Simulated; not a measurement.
# Timings for Ga32O47: PBE, HSE06 and more

The system is a supercell of composition Ga32O47 with a charge of +1 per cell. A run at the HSE06 level (79 atoms, 1×1×1 k mesh) took 5.1 min, on 8 threads of an Intel Xeon Platinum 8259CL (Cascade Lake), building on an earlier run.

Cell: 79 atoms, edges of 10.798 Å, angles of 55.9°, 10.19 Å³ per atom. Single points with forces, run with an electronic-structure code. Settings: spin-polarised; total moment held. Each one ran with 8 threads of an Intel Xeon Platinum 8259CL (Cascade Lake).

| Method | Basis | k mesh | Gap (eV) | Largest force (eV/Å) | Net moment (μB) | Wall time | Notes |
| --- | --- | --- | --- | --- | --- | --- | --- |
| PBE | PAW (an earlier set), 420 eV | 2×2×2 shifted | none | 0.811 | 1.00 | 2.1 min | started from an earlier run; also populations, field gradients and analysis of states |
| r²SCAN | PAW (an earlier set), 500 eV | 1×1×1 | 0.31 | 0.146 | 1.00 | 31 s |  |
| HSE06 | PAW (an earlier set), 420 eV | 1×1×1 | 0.64 | 0.149 | 1.00 | 5.1 min | started from an earlier run; also populations, field gradients and analysis of states |

No ratio to PBE is drawn for r²SCAN or HSE06, since the runs differ in settings. At one k point in this cell, the results of HSE06 may be off.

The HSE06 run was launched with `dft run input.yaml --threads 8 --pin off --max-ram 19783MiB --backend cpu --events-out ev --progress --plain --runs-dir out`.

Each time is the wall time of a single run on a host shared with other jobs, which makes it rough. The times of the program are those of a development build of December 2026. With spin, its times can include a search for a lower state. Gaps lie between the cell's highest filled and lowest empty level on the k mesh. The 1×1×1 mesh is coarse, and a denser one would cost more. The results hold for the settings shown, and need not be converged.
